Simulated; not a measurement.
# Timings for B2N2: PBE and r²SCAN

The system is a sheet of composition B2N2. A run at the r²SCAN level (4 atoms, 12×12×1 k mesh) needed 1.7 min, on 1 thread of an Intel Xeon at 2.7 GHz.

Cell: 4 atoms, edges of 2.507, 2.507 and 31.125 Å, angles of 90°, 90° and 120°. Single points with forces, stress, bands on a path, DOS, Bader charges, populations and fields on a grid, computed with an electronic-structure code. Settings: a 12×12×1 k mesh; no spin polarisation. Each one ran with 1 thread of an Intel Xeon at 2.7 GHz.

| Method | Basis | Gap (eV) | Largest force (eV/Å) | Wall time |
| --- | --- | --- | --- | --- |
| PBE-D3(BJ) | PAW, 420 eV | 4.16 | 0.000 | 82 s |
| r²SCAN | PAW, 500 eV | 4.77 | 0.015 | 1.7 min |

No ratio is drawn from the two times, since the runs differ in settings.

Another structure of this composition, at the start: 4 atoms, edges of 2.501, 2.501 and 20.526 Å, angles of 90°, 90° and 120°. Relaxation of the atoms, run with an electronic-structure code. Settings: plane waves to 560 eV with PAW; a 12×12×1 k mesh; no spin polarisation. r²SCAN+rVV10 took 62 s on 4 threads of an Intel Xeon Platinum 8259CL (Cascade Lake). Result: gap 5.06 eV.

The r²SCAN run was launched with `dft run input.yaml --threads 1 --pin off --max-ram 2560MiB --backend cpu --events-out ev --progress --plain --runs-dir out`.

Each time is the wall time of a single run on a shared host, where other jobs can slow it. The times of the program are those of a development build of December 2026. Gaps are read on the k mesh, which can miss the band edges. Results belong to these settings; their convergence is not shown here.
